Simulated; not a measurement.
# Ge8O15: results and run times by method

The system is a supercell of composition Ge8O15 with a charge of +2 per cell. A run at the HSE06 level (23 atoms, 1×1×1 shifted k mesh) needed 5.8 s, on one NVIDIA H100 GPU and 2 threads of an AMD EPYC 7R13 (Zen 3), building on an earlier run. Every run below took under ten seconds.

Cell: 23 atoms, edges of 6.347, 6.347 and 5.811 Å, angles of 90°, 10.18 Å³ per atom. Single points with forces, computed with an electronic-structure code. Settings: a 1×1×1 shifted k mesh; no spin polarisation. Each one ran with one NVIDIA H100 GPU and 2 threads of an AMD EPYC 7R13 (Zen 3).

| Method | Basis | Gap (eV) | Largest force (eV/Å) | Wall time | Notes |
| --- | --- | --- | --- | --- | --- |
| PBE | PAW (an earlier set), 550 eV | 2.38 | 0.015 | 2.4 s |  |
| r²SCAN | PAW (an earlier set), 500 eV | 2.84 | 0.321 | 1.7 s |  |
| HSE06 | PAW (an earlier set), 420 eV | 4.13 | 0.542 | 5.8 s | started from an earlier run; also populations and analysis of states |

No ratio to PBE is drawn for r²SCAN or HSE06, since the runs differ in settings.

Times are wall-clock times, each measured once on a host shared with other jobs, which makes it rough. Other jobs may have used the GPU too. The program was a development build of December 2026, and later builds may differ in speed. Gaps lie between the cell's highest filled and lowest empty level on the k mesh. The 1×1×1 mesh is coarse, and a denser one would cost more. The results hold for the settings shown, and need not be converged.
